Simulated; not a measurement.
# Cu34 at 2 levels of theory: results, times and hardware

The system is a slab of composition Cu34. A relaxation of the atoms at the r²SCAN level (34 atoms, 12×12×1 k mesh) needed 14 min, on 8 threads of an Intel Xeon 6975P-C (Granite Rapids).

Starting cell: 34 atoms, edges of 3.577, 7.587 and 28.747 Å, angles of 90°, 90° and 76.4°. Relaxation of the atoms, computed with an electronic-structure code. Settings: plane waves to 500 eV with PAW; a 12×12×1 k mesh; no spin polarisation. r²SCAN took 14 min on 8 threads of an Intel Xeon 6975P-C (Granite Rapids). Result: no gap.

Another structure of this composition, at the start: 34 atoms, edges of 3.564, 7.560 and 28.693 Å, angles of 90°, 90° and 76.4°. Relaxation of the atoms, computed with an electronic-structure code. Settings: plane waves to 420 eV with PAW; a 12×12×1 k mesh; no spin polarisation. PBEsol took 8.1 min on 8 threads of an Intel Xeon 6975P-C (Granite Rapids). Result: no gap.

The r²SCAN run was launched with `dft run input.yaml --threads 8 --pin off --max-ram 20480MiB --backend cpu --events-out ev --progress --plain --runs-dir out`.

Times are wall-clock times, each measured once on a host shared with other jobs, which makes it rough. The program was a development build of December 2026, and later builds may differ in speed. The results hold for the settings shown, and need not be converged.
